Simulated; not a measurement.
# The cost of calculations on Ga3SbAs2

The system is a crystal of composition Ga3SbAs2. A run at the HSE06 level (6 atoms, 6×6×6 k mesh) took 8.4 min, on 4 threads of an Intel Xeon 6975P-C (Granite Rapids). Every run below took under ten minutes.

Cell: 6 atoms, space group I-4m2, edges of 9.201 Å, angles of 154.1°, 154.1° and 36.9°, 24.71 Å³ per atom. Single points with forces, stress and bands on a path, run with an electronic-structure code. Settings: no spin polarisation. Each one ran with 4 threads of an Intel Xeon 6975P-C (Granite Rapids).
- PBE (plane waves to 420 eV with PAW; 8×8×8 mesh; also fields on a grid): 12 s; gap 0.03 eV, pressure 2.4 GPa, largest force 0.014 eV/Å
- r²SCAN (plane waves to 500 eV with PAW; 8×8×8 mesh): 12 s; gap 0.45 eV, pressure 0.0 GPa, largest force 0.003 eV/Å
- HSE06 (plane waves to 420 eV with PAW; 6×6×6 mesh): 8.4 min; gap 0.81 eV, pressure 0.4 GPa, largest force 0.016 eV/Å

No ratio to PBE is drawn for r²SCAN or HSE06, since the runs differ in settings.

Starting cell: 6 atoms, space group I-4m2, edges of 9.330 Å, angles of 154.1°, 154.1° and 36.9°, 25.74 Å³ per atom. Relaxation of cell and atoms, run with an electronic-structure code. Further output: fields on a grid. Settings: plane waves to 500 eV with PAW; an 8×8×8 k mesh; no spin polarisation. r²SCAN took 56 s on 4 threads of an Intel Xeon 6975P-C (Granite Rapids). Result: relaxed volume 24.71 Å³/atom, gap 0.45 eV.

The HSE06 run was launched with `dft run input.yaml --threads 4 --pin off --max-ram 6451MiB --backend cpu --events-out ev --progress --plain --runs-dir out`.

Each time is the wall time of a single run on a host shared with other jobs, which makes it rough. The times of the program are those of a development build of December 2026. Gaps are read on the k mesh, which can miss the band edges. The results hold for the settings shown, and need not be converged.
